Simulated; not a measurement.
# How long does r²SCAN take for SrHf7O15?

The system is a periodic cell of composition SrHf7O15. A relaxation of cell and atoms at the r²SCAN level (23 atoms, 2×4×4 k mesh) finished in 5.1 min, on 8 threads of an Intel Xeon Platinum 8488C (Sapphire Rapids). Every run below took under ten minutes.

Starting cell: 23 atoms, space group Cm, edges of 10.064, 5.032 and 5.032 Å, angles of 90°, 11.08 Å³ per atom. Relaxations of cell and atoms, run with an electronic-structure code. Settings: a 2×4×4 k mesh; no spin polarisation.

| Method | Basis | Relaxed volume (Å³/atom) | Gap (eV) | Wall time | Hardware |
| --- | --- | --- | --- | --- | --- |
| PBE | PAW (an earlier set), 420 eV | 12.06 | 4.09 | 1.8 min | 8 threads, Intel Xeon Platinum 8559C (Emerald Rapids) |
| PBEsol | PAW (an earlier set), 420 eV | 11.63 | 4.04 | 2.0 min | 8 threads, Intel Xeon Platinum 8559C (Emerald Rapids) |
| r²SCAN | PAW (an earlier set), 500 eV | 11.76 | 4.62 | 5.1 min | 8 threads, Intel Xeon Platinum 8488C (Sapphire Rapids) |

No ratio to PBE is drawn for r²SCAN, since the runs differ in hardware and settings.

The r²SCAN run was launched with `dft run input.yaml --threads 8 --pin off --max-ram 24576MiB --backend cpu --events-out ev --progress --plain --runs-dir out`.

Times are wall-clock times, each measured once on a host shared with other jobs, which makes it rough. The times of the program are those of a development build of December 2026. Gaps are read on the k mesh, which can miss the band edges. Results belong to these settings; their convergence is not shown here.
